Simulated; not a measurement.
# What r²SCAN and CCSD(T) cost for CH5BSb

CH5BSb (SMILES C[B]=[SbH2+]) has 8 atoms, and is taken here with a charge of +1 and with spin multiplicity 1. A run at the CCSD(T)/def2-TZVP level (142 basis functions) needed 69 s, on 1 thread of an Intel Xeon at 2.5 GHz (Skylake/Cascade Lake). Every run below took under five minutes.

Neighbour distances: B–Sb 2.23 Å, B–C 1.49 Å, Sb–H 1.75 Å, C–H 1.12 Å. Single points, run with an electronic-structure code. Settings: core potential. Each run used 1 thread of an Intel Xeon at 2.5 GHz (Skylake/Cascade Lake).

| Method | Basis | Energy (hartree) | Correlation energy (hartree) | HOMO–LUMO gap (eV) | Wall time | Notes |
| --- | --- | --- | --- | --- | --- | --- |
| PBE0 | def2-TZVPD (175 functions) | −305.82443 | – | 5.58 | 15 s | also forces |
| CCSD(T) | def2-TZVP (142 functions) | −305.07389 | −0.63330 | – | 69 s | 6 frozen orbitals |

No cost ratio is given, since the runs differ in settings.

Another geometry was used too. Neighbour distances: B–Sb 2.14 Å, B–C 1.47 Å, Sb–H 1.68 Å, C–H 1.10 Å. Single point, run with an electronic-structure code. Settings: def2-SVP (79 functions); no search from other starts; core potential. r²SCAN-D4 took 3.6 s on 1 thread of an Intel Xeon at 2.5 GHz (Skylake/Cascade Lake). Result: energy −305.87158 hartree.

The CCSD(T)/def2-TZVP run was launched with `dft run input.yaml --threads 1 --pin off --max-ram 2610MiB --events-out events.jsonl --progress --plain --runs-dir runs`.

Each time is the wall time of a single run on a host shared with other jobs, which makes it rough. The program was a development build of December 2026, and later builds may differ in speed. Unless noted, its times include a search for a lower state from other starts. Results belong to these settings; their convergence is not shown here.
